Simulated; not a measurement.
# The cost of calculations on C3H8AlIn

C3H8AlIn has 13 atoms, and is taken here as neutral and with spin multiplicity 1. A run at the CCSD(T)/def2-SVP level (126 basis functions) needed 35 s, on 2 threads of an Arm Neoverse V1.

Neighbour distances include: In–Al 3.00 Å, Al–C 2.02 Å, C–C 1.37 to 1.46 Å, Al–H 1.59 to 1.69 Å. Single points, run with an electronic-structure code. Settings: core potential. Each one ran with 2 threads of an Arm Neoverse V1.

| Method | Basis | Energy (hartree) | Correlation energy (hartree) | HOMO–LUMO gap (eV) | Dipole (D) | Wall time | Notes |
| --- | --- | --- | --- | --- | --- | --- | --- |
| PBE0 | def2-SVPD (180 functions) | −551.26917 | – | 4.80 | 2.19 | 11 s | also forces |
| MP2 | def2-TZVPP (297 functions) | −550.31612 | −0.88814 | – | – | 18 s | 12 frozen orbitals |
| CCSD(T) | def2-SVP (126 functions) | −549.87088 | −0.66200 | – | – | 35 s | 12 frozen orbitals |

No ratio to PBE0/def2-SVPD is drawn for MP2/def2-TZVPP or CCSD(T)/def2-SVP, since the runs differ in settings.

Another geometry was used too. Neighbour distances include: In–Al 2.82 Å, Al–C 2.01 Å, C–C 1.33 to 1.49 Å, Al–H 1.67 to 1.68 Å. Single point, run with an electronic-structure code. Settings: def2-SVP (126 functions); no search from other starts; core potential. r²SCAN-D4 took 3.6 s on 2 threads of an Arm Neoverse V1. Result: energy −551.47780 hartree.

The CCSD(T)/def2-SVP run was launched with `dft run input.yaml --threads 2 --pin off --max-ram 4350MiB --events-out events.jsonl --progress --plain --runs-dir runs`.

Times are wall-clock times, each measured once on a shared host, where other jobs can slow it. The times of the program are those of a development build of December 2026. Unless noted, its times include a search for a lower state from other starts. Results belong to these settings; their convergence is not shown here.
